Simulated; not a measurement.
# La3Ir4Ge4: results and run times by method

The system is a periodic cell of composition La3Ir4Ge4. A run at the r²SCAN level (22 atoms, 4×4×4 k mesh) took 32 s, on 8 threads of an Arm Neoverse V1. Every run below took under a minute.

Cell: 22 atoms, space group I-43m, edges of 7.697 Å, angles of 90°, 20.73 Å³ per atom. Single point with forces and stress, run with an electronic-structure code. Settings: plane waves to 500 eV with PAW; a 4×4×4 k mesh; no spin polarisation. r²SCAN took 32 s on 8 threads of an Arm Neoverse V1. Result: no gap, pressure 0.0 GPa, largest force 0.019 eV/Å.

Another cell: 22 atoms, space group I-43m, edges of 7.647 Å, angles of 90°, 20.33 Å³ per atom. Single point with forces, stress and fields on a grid, run with an electronic-structure code. Settings: plane waves to 420 eV with PAW; a 4×4×4 k mesh; no spin polarisation. PBEsol took 19 s on 8 threads of an Arm Neoverse V2. Result: no gap, pressure 0.0 GPa, largest force 0.023 eV/Å.

The r²SCAN run was launched with `dft run input.yaml --threads 8 --pin off --max-ram 14336MiB --backend cpu --events-out ev --progress --plain --runs-dir out`.

Each time is the wall time of a single run on a host shared with other jobs, which makes it rough. The program was a development build of December 2026, and later builds may differ in speed. The results hold for the settings shown, and need not be converged.
